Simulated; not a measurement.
# How long does HSE06 take for Ba13Sr3O16?

The system is a periodic cell of composition Ba13Sr3O16. A run at the HSE06 level (64 atoms, 1×1×1 k mesh) needed 28 s, on one NVIDIA GB300 GPU and 8 threads of an Arm Neoverse V2. Every run below took under a minute.

Cell: 64 atoms, space group P1, edges of 10.849 Å, angles of 90°, 19.95 Å³ per atom. Single point with forces, populations and analysis of states, computed with an electronic-structure code. Settings: plane waves to 420 eV with PAW; a 1×1×1 k mesh; no spin polarisation. HSE06 took 28 s on one NVIDIA GB300 GPU and 8 threads of an Arm Neoverse V2. Result: gap 3.28 eV, largest force 0.085 eV/Å.

Starting cell: 64 atoms, space group P1, edges of 10.841 Å, angles of 90°, 19.91 Å³ per atom. Relaxation of the atoms and part of the cell, computed with an electronic-structure code. Further output: populations. Settings: plane waves to 420 eV with PAW; a 1×1×1 shifted k mesh; no spin polarisation; symmetry off. PBEsol took 8.1 s on one NVIDIA GB300 GPU and 8 threads of an Arm Neoverse V2. Result: relaxed volume 19.95 Å³/atom, gap 2.62 eV.

The HSE06 run was launched with `dft run in.yaml --threads 8 --pin off --max-ram 118750MiB --runs-dir r --events-out ev --progress --plain --backend cuda --devices 0,`.

Each time is the wall time of a single run on a host shared with other jobs, which makes it rough. Other jobs may have used the GPU too. The times of the program are those of a development build of December 2026. Gaps are read on the k mesh, which can miss the band edges. The results hold for the settings shown, and need not be converged.
